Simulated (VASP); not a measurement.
# SiC: results and run times by method

The system is a periodic cell of composition SiC. A run at the HSE06 level (4 atoms, 7×5×7 k mesh) needed 9.3 min in VASP, with 4 MPI ranks on an Intel Xeon 6975P-C (Granite Rapids). Every run below took under ten minutes.

Cell: 4 atoms, edges of 3.079, 4.354 and 3.136 Å, angles of 90°, 10.51 Å³ per atom. Single points with forces, stress and bands on a path, run with VASP 6.6.1. Settings: plane waves to 520 eV with PAW (C, Si); no spin polarisation. Hardware for each run: 4 MPI ranks on an Intel Xeon 6975P-C (Granite Rapids).

| Method | k mesh | Gap (eV) | Pressure (GPa) | Largest force (eV/Å) | Wall time | Notes |
| --- | --- | --- | --- | --- | --- | --- |
| PBE | 8×6×8 | 1.27 | −0.1 | 0.139 | 6.3 s |  |
| HSE06 | 7×5×7 | 2.15 | −5.2 | 0.132 | 9.3 min | PRECFOCK = Fast |
| PBE0 | 6×4×6 | 2.86 | −5.3 | 0.131 | 4.9 min | PRECFOCK = Fast |

No ratio to PBE is drawn for HSE06 or PBE0, since the runs differ in settings. The times of HSE06 and PBE0 include a first step with PBE, which took 2.7 s and 2.5 s.

Each step of the HSE06 run was launched with `mpirun -np 4 vasp_std > vasp.out`.

Times are wall-clock times, each measured once on a shared host, where other jobs can slow it. Gaps are read on the k mesh, which can miss the band edges. The results hold for the settings shown, and need not be converged.
